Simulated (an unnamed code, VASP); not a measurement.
# Timings for CaSi15C15: PBE, HSE06 and more

The system is a supercell of composition CaSi15C15 with a charge of −2 per cell. A run at the HSE06 level (31 atoms, 1×1×1 shifted k mesh) needed 4.0 min in VASP, with 1 MPI rank on an Intel Xeon.

Cell: 31 atoms, edges of 7.586 Å, angles of 109.5°, 10.84 Å³ per atom. Single points with forces and stress, computed with VASP 6.6.1. Settings: plane waves to 520 eV with PAW (C, Ca_sv, Si); a 1×1×1 shifted k mesh; no spin polarisation.
- LDA (also fields on a grid): 97 s with 1 MPI rank on an Intel Xeon Platinum 8481C (Sapphire Rapids); largest force 0.143 eV/Å
- PBE (symmetry off): 55 s with 1 MPI rank on an Intel Xeon; largest force 0.043 eV/Å
- HSE06 (PRECFOCK = Fast; symmetry off): 4.0 min with 1 MPI rank on an Intel Xeon; largest force 0.219 eV/Å

No ratio to PBE is drawn for HSE06, since the runs differ in settings. The time of HSE06 includes a first step with PBE, which took 63 s. A busy host probably lengthened the run of LDA.

The cell is the same as above. Single points with forces, run with the unnamed code. Settings: a 1×1×1 shifted k mesh; no spin polarisation. Each one ran with 8 threads of an Arm Neoverse V1.
- LDA (plane waves to 420 eV with PAW (an earlier set)): gap 0.54 eV, largest force 0.155 eV/Å
- r²SCAN (plane waves to 500 eV with PAW (an earlier set)): gap 0.72 eV, largest force 0.140 eV/Å

Each step of the HSE06 run was launched with `mpirun -np 1 vasp_std > vasp.out`.

Times are wall-clock times, each measured once on a host shared with other jobs, which makes it rough. Gaps lie between the cell's highest filled and lowest empty level on the k mesh. The 1×1×1 mesh is coarse, and a denser one would cost more. Results belong to these settings; their convergence is not shown here.
